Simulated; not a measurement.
# What LDA and CCSD(T) cost for C3H3NS

C3H3NS (SMILES C#CC(=N)S) has 8 atoms, and is taken here as neutral and with spin multiplicity 1. A run at the CCSD(T)/def2-TZVPP level (208 basis functions) needed 92 s, on 2 threads of an Arm Neoverse V2. Every run below took under five minutes.

Neighbour distances include: C–S 1.76 Å, C–N 1.27 Å, C–C 1.20 to 1.43 Å, S–H 1.34 Å. Single points, run with an electronic-structure code. Each one ran with 2 threads of an Arm Neoverse V2.

| Method | Basis | Energy (hartree) | Correlation energy (hartree) | HOMO–LUMO gap (eV) | Dipole (D) | Wall time | Notes |
| --- | --- | --- | --- | --- | --- | --- | --- |
| LDA | def2-TZVPP (208 functions) | −566.17405 | – | 3.75 | – | 1.4 s |  |
| revPBE-D4 | def2-TZVPP (208 functions) | −568.96216 | – | 3.86 | – | 2.3 s |  |
| B97M-V | def2-TZVPP (208 functions) | −568.94860 | – | 4.37 | – | 11 s |  |
| r²SCAN-D4 | def2-TZVPP (208 functions) | −568.92879 | – | 4.20 | 3.14 | 6.0 s | also forces |
| HSE06-D4 | def2-TZVPP (208 functions) | −568.69648 | – | 5.12 | – | 3.5 s |  |
| PBE0-D4 | def2-TZVPP (208 functions) | −568.71319 | – | 5.90 | – | 3.2 s |  |
| r²SCANh-D4 | def2-TZVPP (208 functions) | −568.91528 | – | 4.97 | – | 5.5 s |  |
| PBE-QIDH | def2-TZVPP (208 functions) | −568.58989 | – | – | – | 7.0 s | 9 frozen orbitals |
| MP2 | def2-QZVPP (388 functions) | −568.22573 | −0.89056 | – | – | 23 s | 9 frozen orbitals |
| RPA@PBE | def2-TZVPP (208 functions) | −568.58765 | −1.32641 | – | – | 6.0 s | 9 frozen orbitals |
| CCSD(T) | def2-TZVPP (208 functions) | −568.22005 | −0.90333 | – | – | 92 s | 9 frozen orbitals |

On like hardware and at like settings, PBE-QIDH/def2-TZVPP took about 5.2 times as long as LDA/def2-TZVPP, RPA@PBE/def2-TZVPP about 4.5 times and CCSD(T)/def2-TZVPP about 68 times. No ratio to LDA/def2-TZVPP is drawn for r²SCAN-D4/def2-TZVPP or MP2/def2-QZVPP, since the runs differ in settings.

The CCSD(T)/def2-TZVPP run was launched with `dft run in.yaml --threads 2 --pin off --events-out ev --progress --plain --max-ram 4352MiB`.

Each time is the wall time of a single run on a host shared with other jobs, which makes it rough. The program was a development build of December 2026, and later builds may differ in speed. Unless noted, its times include a search for a lower state from other starts. Results belong to these settings; their convergence is not shown here.
